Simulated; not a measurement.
# How long does CCSD(T) take for CH7N2O?

CH7N2O (SMILES NC([NH3+])O) has 11 atoms, and is taken here with a charge of +1 and with spin multiplicity 1. A run at the CCSD(T)/def2-SVP level (91 basis functions) finished in 2.6 s, on 2 threads of an Intel Xeon 6975P-C (Granite Rapids). Every run below took under ten seconds.

Neighbour distances include: C–O 1.39 Å, C–N 1.37 to 1.68 Å, O–H 0.98 Å, N–H 1.02 to 1.04 Å. Single points, computed with an electronic-structure code. Each run used 2 threads of an Intel Xeon 6975P-C (Granite Rapids).
- PBE0 (def2-TZVPD, 214 functions; also forces): 2.8 s; energy −226.64211 hartree, HOMO–LUMO gap 8.28 eV
- MP2 (def2-TZVPP, 222 functions; 4 frozen orbitals): 2.1 s; energy −226.41367 hartree, correlation energy −0.84098 hartree
- CCSD(T) (def2-SVP, 91 functions; 4 frozen orbitals): 2.6 s; energy −226.03748 hartree, correlation energy −0.73106 hartree

No ratio to PBE0/def2-TZVPD is drawn for MP2/def2-TZVPP or CCSD(T)/def2-SVP, since the runs differ in settings.

Another geometry was used too. Neighbour distances include: C–O 1.38 Å, C–N 1.39 to 1.57 Å, O–H 0.96 Å, N–H 1.01 to 1.03 Å. Single point, run with an electronic-structure code. Settings: def2-SVP (91 functions); no search from other starts. r²SCAN-D4 took 0.68 s on 2 threads of an Intel Xeon 6975P-C (Granite Rapids). Result: energy −226.51004 hartree.

The CCSD(T)/def2-SVP run was launched with `dft run input.yaml --threads 2 --pin off --max-ram 4350MiB --events-out events.jsonl --progress --plain --runs-dir runs`.

Each time is the wall time of a single run on a shared host, where other jobs can slow it. The times of the program are those of a development build of December 2026. Unless noted, its times include a search for a lower state from other starts. The results hold for the settings shown, and need not be converged.
